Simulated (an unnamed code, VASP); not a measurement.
# Timings for Zr3N2: PBE and r²SCAN

The system is a crystal of composition Zr3N2. A relaxation of cell and atoms at the r²SCAN level (10 atoms, 12×12×12 k mesh) finished in 11 min in the unnamed code, on 1 thread of an Arm Neoverse V2.

Starting cell: 10 atoms, space group R-3c, edges of 6.169 Å, angles of 54.5°, 14.48 Å³ per atom. Relaxations of cell and atoms, run with the unnamed code. Settings: a 12×12×12 k mesh; no spin polarisation. Hardware for each run: 1 thread of an Arm Neoverse V2.
- PBE (plane waves to 420 eV with PAW): 6.7 min; relaxed volume 14.52 Å³/atom, no gap
- r²SCAN (plane waves to 500 eV with PAW): 11 min; relaxed volume 14.46 Å³/atom, no gap

No cost ratio is given, since the runs differ in settings.

Another cell: 10 atoms, space group R-3c, edges of 6.168 Å, angles of 54.5°, 14.46 Å³ per atom. Single point with forces and stress, run with VASP 6.6.1. Settings: plane waves to 520 eV with PAW (N, Zr_sv); a 12×12×12 k mesh; no spin polarisation; r²SCAN. Result: no gap, pressure 0.2 GPa.

The r²SCAN (unnamed code) run was launched with `dft run input.yaml --threads 1 --pin off --max-ram 3072MiB --backend cpu --events-out ev --progress --plain --runs-dir out`.

Each time is the wall time of a single run on a shared host, where other jobs can slow it. The times of the unnamed code are those of a development build of December 2026. The results hold for the settings shown, and need not be converged.
